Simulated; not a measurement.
How long does HSE06 take for InAs?

The system is a periodic cell of composition InAs. A run at the HSE06 level (128 atoms, 1×1×1 k mesh) finished in 6.7 min, on one NVIDIA GB300 GPU and 8 threads of an Arm Neoverse V2. Every run below took under ten minutes.

Cell: 128 atoms, space group F-43m, edges of 17.218 Å, angles of 60°, 28.20 Å³ per atom. Single points with forces, populations and analysis of states, computed with an electronic-structure code. Settings: a 1×1×1 k mesh; no spin polarisation. Each one ran with one NVIDIA GB300 GPU and 8 threads of an Arm Neoverse V2.

Method  Basis        Gap (eV)  Wall time
r²SCAN  PAW, 500 eV  0.13      20 s
HSE06   PAW, 420 eV  0.47      6.7 min

No ratio is drawn from the two times, since the runs differ in settings.

The HSE06 run was launched with:
    dft run in.yaml --threads 8 --pin off --max-ram 118750MiB --runs-dir r --events-out ev --progress --plain --backend cuda --devices 0,

Times are wall-clock times, each measured once on a host shared with other jobs, which makes it rough. Other jobs may have used the GPU too. The times of the program are those of a development build of December 2026. Gaps are read on the k mesh, which can miss the band edges. Results belong to these settings; their convergence is not shown here.
